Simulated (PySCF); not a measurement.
# C5H12GeO3: results and run times by method

C5H12GeO3 (SMILES C#CC1CC1[O][GeH3].O.O) has 21 atoms, and is taken here as neutral and with spin multiplicity 1. An NMR calculation at the PBE0/pcSseg-1 level (237 basis functions) took 87 s in PySCF, on 1 thread of an Intel Xeon Platinum 8581C (Emerald Rapids). Every run below took under five minutes.

Neighbour distances include: Ge–O 1.84 Å, C–O 1.38 Å, C–C 1.20 to 1.52 Å, Ge–H 1.47 to 1.48 Å. No bond of normal length joins C5H8GeO, H2O and H2O, which come within 2.06 Å. NMR calculations, computed with PySCF 2.14.0 (with in-house routines). Settings: pcSseg-1 (237 functions); density fitting. Each one ran with 1 thread of an Intel Xeon Platinum 8581C (Emerald Rapids).
- PBE0 (also field gradients): 87 s; mean C shielding 135.7 ppm, mean H shielding 29.14 ppm, HOMO–LUMO gap 7.28 eV
- mPW1PW91: 81 s; mean C shielding 135.0 ppm, mean H shielding 29.19 ppm, HOMO–LUMO gap 7.31 eV

No ratio is drawn from the two times, since the runs differ in settings.

Times are wall-clock times, each measured once on a shared host, where other jobs can slow it. Results belong to these settings; their convergence is not shown here.
